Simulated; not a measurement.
# BaSrTi2O6 at 2 levels of theory: results, times and hardware

The system is a periodic cell of composition BaSrTi2O6. A run at the HSE06 level (40 atoms, 1×1×1 shifted k mesh) finished in 13 s, on one NVIDIA H100 GPU and 4 threads of an AMD EPYC 7R13 (Zen 3). Every run below took under a minute.

Cell: 40 atoms, space group Cm, edges of 7.883 Å, angles of 90°, 12.24 Å³ per atom. Single point with forces, populations and analysis of states, computed with an electronic-structure code. Settings: plane waves to 420 eV with PAW; a 1×1×1 shifted k mesh; no spin polarisation; symmetry off. HSE06 took 13 s on one NVIDIA H100 GPU and 4 threads of an AMD EPYC 7R13 (Zen 3). Result: gap 4.45 eV, largest force 0.131 eV/Å.

Starting cell: 40 atoms, edges of 7.862 Å, angles of 90°, 12.15 Å³ per atom. Relaxation of the atoms and part of the cell, run with an electronic-structure code. Further output: populations and fields on a grid. Settings: plane waves to 420 eV with PAW; a 1×1×1 shifted k mesh; no spin polarisation; symmetry off. PBEsol took 15 s on one NVIDIA H100 GPU and 4 threads of an AMD EPYC 7R13 (Zen 3). Result: relaxed volume 12.24 Å³/atom, gap 2.86 eV.

The HSE06 run was launched with `dft run in.yaml --threads 4 --pin off --max-ram 42750MiB --runs-dir r --events-out ev --progress --plain --backend cuda --devices 0, --max-vram 37GiB`.

Times are wall-clock times, each measured once on a shared host, where other jobs can slow it. Other jobs may have used the GPU too. The program was a development build of December 2026, and later builds may differ in speed. Gaps are read on the k mesh, which can miss the band edges. The 1×1×1 mesh is coarse, and a denser one would cost more. The results hold for the settings shown, and need not be converged.
